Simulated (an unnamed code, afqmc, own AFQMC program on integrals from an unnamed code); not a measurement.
# How long does CCSDT(Q) take for HfB?

HfB has 2 atoms, and is taken here as neutral and with spin multiplicity 6, which need not be its ground state. A run at the CCSDT(Q)/def2-TZVPP level (87 basis functions) needed 15 s in the unnamed code, on one NVIDIA H100 GPU and 1 thread of an AMD EPYC 7R13 (Zen 3).

Neighbour distances: Hf–B 2.14 Å. Single points, computed with the unnamed code. Settings: unrestricted; core potential.

| Method | Basis | Energy (hartree) | Correlation energy (hartree) | Wall time | Hardware | Notes |
| --- | --- | --- | --- | --- | --- | --- |
| BLYP | def2-QZVPP (138 functions) | −72.57804 | – | 5.5 s | 1 × NVIDIA H100 + 2 threads, AMD EPYC 7R13 (Zen 3) |  |
| PBE | def2-QZVPP (138 functions) | −72.59228 | – | 10 s | 1 × NVIDIA H100 + 2 threads, AMD EPYC 7R13 (Zen 3) |  |
| B97M-V | def2-QZVPP (138 functions) | −72.63178 | – | 9.0 s | 1 × NVIDIA H100 + 2 threads, AMD EPYC 7R13 (Zen 3) |  |
| r²SCAN | def2-QZVPP (138 functions) | −72.62258 | – | 10 s | 1 × NVIDIA H100 + 2 threads, AMD EPYC 7R13 (Zen 3) |  |
| HF | def2-QZVPP (138 functions) | −71.95995 | – | 7.5 s | 1 thread, AMD EPYC 7R13 (Zen 3) |  |
| B3LYP | def2-QZVPP (138 functions) | −72.62257 | – | 2.4 s | 1 × NVIDIA H100 + 2 threads, AMD EPYC 7R13 (Zen 3) |  |
| PBE0 | def2-QZVPP (138 functions) | −72.56133 | – | 4.0 s | 1 × NVIDIA H100 + 2 threads, AMD EPYC 7R13 (Zen 3) |  |
| ωB97M-V | def2-QZVPP (138 functions) | −72.50241 | – | 6.5 s | 1 × NVIDIA H100 + 2 threads, AMD EPYC 7R13 (Zen 3) |  |
| B2PLYP | def2-QZVPP (138 functions) | −72.40372 | – | 3.6 s | 1 × NVIDIA H100 + 2 threads, AMD EPYC 7R13 (Zen 3) | 5 frozen orbitals |
| CCSD(T) | def2-QZVPP (138 functions) | −72.10806 | −0.14810 | 22 s | 1 × NVIDIA H100 + 2 threads, AMD EPYC 7R13 (Zen 3) | 5 frozen orbitals |
| CCSDT(Q) | def2-TZVPP (87 functions) | −72.10334 | −0.14509 | 15 s | 1 × NVIDIA H100 + 1 thread, AMD EPYC 7R13 (Zen 3) | 5 frozen orbitals |

No ratio to PBE/def2-QZVPP is drawn for the higher levels, because of different hardware or settings or searches for a lower state. The T1 diagnostic reaches 0.049, so coupled cluster is less dependable here than usual.

The geometry is the same as above. Single point, computed with afqmc (an in-house AFQMC program). Settings: def2-TZVPP (87 functions); unrestricted; 7 correlated electrons; integrals made beforehand. AFQMC/HF (phaseless, with the HF trial state; statistical error 0.75 millihartree) result: energy −72.09107 hartree.

The CCSDT(Q)/def2-TZVPP run was launched with `dft run in.yaml --threads 1 --pin off --events-out ev --progress --plain --max-ram 16896MiB --backend cuda --devices 0, --max-vram 18GiB`.

Times are wall-clock times, each measured once on a host shared with other jobs, which makes it rough. Other jobs may have used the GPU too. The times of the unnamed code are those of a development build of December 2026. Unless noted, its times include a search for a lower state from other starts. The results hold for the settings shown, and need not be converged.
